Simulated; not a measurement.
# VO3 at 5 levels of theory: results, times and hardware

VO3 has 4 atoms, and is taken here as neutral and with spin multiplicity 2. A run at the B2PLYP/def2-TZVP level (138 basis functions) finished in 9.5 s, on 4 threads of an Arm Neoverse V2, building on an earlier run. Every run below took under a minute.

Neighbour distances: V–O 1.86 to 1.92 Å, O–O 1.44 Å. Single points, run with an electronic-structure code. Settings: def2-TZVP (138 functions); unrestricted; no search from other starts; started from an earlier run. Each run used 4 threads of an Arm Neoverse V2.

| Method | Energy (hartree) | Dipole (D) | Wall time | Notes |
| --- | --- | --- | --- | --- |
| LDA | −1165.87123 | – | 2.0 s |  |
| PBE-D4 | −1169.15277 | 4.23 | 4.4 s | also forces |
| r²SCAN-D4 | −1169.45284 | – | 12 s |  |
| PBE0-D4 | −1169.12344 | – | 8.5 s |  |
| B2PLYP | −1169.23290 | – | 9.5 s | 8 frozen orbitals |

No ratio to PBE-D4 is drawn for r²SCAN-D4, PBE0-D4 or B2PLYP, since the runs differ in settings. ⟨S²⟩ of the unrestricted determinant reaches 1.75, against 0.75 for a pure spin state.

The B2PLYP run was launched with `dft run in.yaml --threads 4 --pin off --events-out ev --progress --plain --max-ram 3916MiB`.

Times are wall-clock times, each measured once on a shared host, where other jobs can slow it. The program was a development build of December 2026, and later builds may differ in speed. The results hold for the settings shown, and need not be converged.
